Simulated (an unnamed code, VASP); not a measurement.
# What PBE and r²SCAN cost for MgB12C2

The system is a periodic cell of composition MgB12C2. A run at the r²SCAN level (30 atoms, 7×7×7 k mesh) finished in 4.4 min in the unnamed code, on 1 thread of an Intel Xeon Platinum 8259CL (Cascade Lake).

Cell: 30 atoms, space group Imma, edges of 6.897 Å, angles of 132.1°, 89.4° and 109.9°, 7.25 Å³ per atom. Single points with forces, stress, populations and field gradients, run with the unnamed code. Settings: a 7×7×7 k mesh; no spin polarisation. Each run used 1 thread of an Intel Xeon Platinum 8259CL (Cascade Lake).

| Method | Basis | Gap (eV) | Pressure (GPa) | Largest force (eV/Å) | Wall time |
| --- | --- | --- | --- | --- | --- |
| PBE | PAW, 420 eV | 2.21 | 1.3 | 0.109 | 2.2 min |
| r²SCAN | PAW, 500 eV | 2.48 | −0.2 | 0.027 | 4.4 min |

No cost ratio is given, since the runs differ in settings.

The cell is the same as above. Single point with forces, stress and field gradients, run with VASP 6.6.1. Settings: plane waves to 580 eV with PAW (B, C, Mg); a 7×7×7 k mesh; no spin polarisation. r²SCAN result: gap 2.47 eV, pressure −0.2 GPa, largest force 0.020 eV/Å.

The r²SCAN (unnamed code) run was launched with `dft run input.yaml --threads 1 --pin off --max-ram 2560MiB --backend cpu --events-out ev --progress --plain --runs-dir out`.

Times are wall-clock times, each measured once on a shared host, where other jobs can slow it. The unnamed code was a development build of December 2026, and later builds may differ in speed. Gaps are read on the k mesh, which can miss the band edges. Results belong to these settings; their convergence is not shown here.
